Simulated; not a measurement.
# How long does r²SCAN take for C5H6BF3?

C5H6BF3 (SMILES FC=C(B(F)F)C1CC1) has 15 atoms, and is taken here as neutral and with spin multiplicity 1. A run at the r²SCAN-D4/def2-SVP level (156 basis functions) took 2.4 s, on 4 threads of an Arm Neoverse V1.

Neighbour distances include: C–F 1.34 Å, B–F 1.32 Å, C–C 1.34 to 1.51 Å, B–C 1.55 Å. Single points, computed with an electronic-structure code. Each run used 4 threads of an Arm Neoverse V1.

| Method | Basis | Energy (hartree) | Wall time | Notes |
| --- | --- | --- | --- | --- |
| r²SCAN-D4 | def2-SVP (156 functions) | −517.95507 | 2.4 s | no search from other starts |
| HF | STO-3G (51 functions) | −509.07499 | 0.22 s |  |

No ratio is drawn from the two times, since the runs differ in settings.

The r²SCAN-D4/def2-SVP run was launched with `dft run input.yaml --threads 4 --pin off --max-ram 7830MiB --events-out events.jsonl --progress --plain --runs-dir runs`.

Times are wall-clock times, each measured once on a host shared with other jobs, which makes it rough. The times of the program are those of a development build of December 2026. Unless noted, its times include a search for a lower state from other starts. Results belong to these settings; their convergence is not shown here.
